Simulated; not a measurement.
# BSiN2H9O: results and run times by method

BSiN2H9O has 14 atoms, and is taken here as neutral and with spin multiplicity 1. A geometry optimisation at the B3LYP-D4/def2-SVP level (119 basis functions) finished in 32 s, on 4 threads of an Arm Neoverse V2. Every run below took under a minute.

Neighbour distances at the start include: Si–O 1.67 Å, B–N 1.41 Å, Si–H 1.49 to 1.50 Å, O–H 0.98 Å. No bond of normal length joins BN2H5 and SiH4O, which come within 1.86 Å. Geometry optimisation, run with an electronic-structure code. Settings: def2-SVP (119 functions). B3LYP-D4 took 32 s on 4 threads of an Arm Neoverse V2. Result: energy −504.38343 hartree, dipole 2.55 D.

Neighbour distances at the start include: Si–O 1.68 Å, B–N 1.41 to 1.50 Å, Si–H 1.50 to 1.51 Å, O–H 0.99 Å. No bond of normal length joins BN2H5 and SiH4O, which come within 2.25 Å. Geometry optimisation, run with an electronic-structure code. Settings: def2-SVP (119 functions). PBE took 29 s on 4 threads of an Intel Xeon Platinum 8259CL (Cascade Lake). Result: energy −503.92131 hartree, dipole 3.55 D.

The B3LYP-D4 run was launched with `dft run input.yaml --threads 4 --pin off --max-ram 5120MiB --backend cpu --events-out ev --progress --plain --runs-dir out`.

Each time is the wall time of a single run on a shared host, where other jobs can slow it. The times of the program are those of a development build of December 2026. Unless noted, its times include a search for a lower state from other starts. The results hold for the settings shown, and need not be converged.
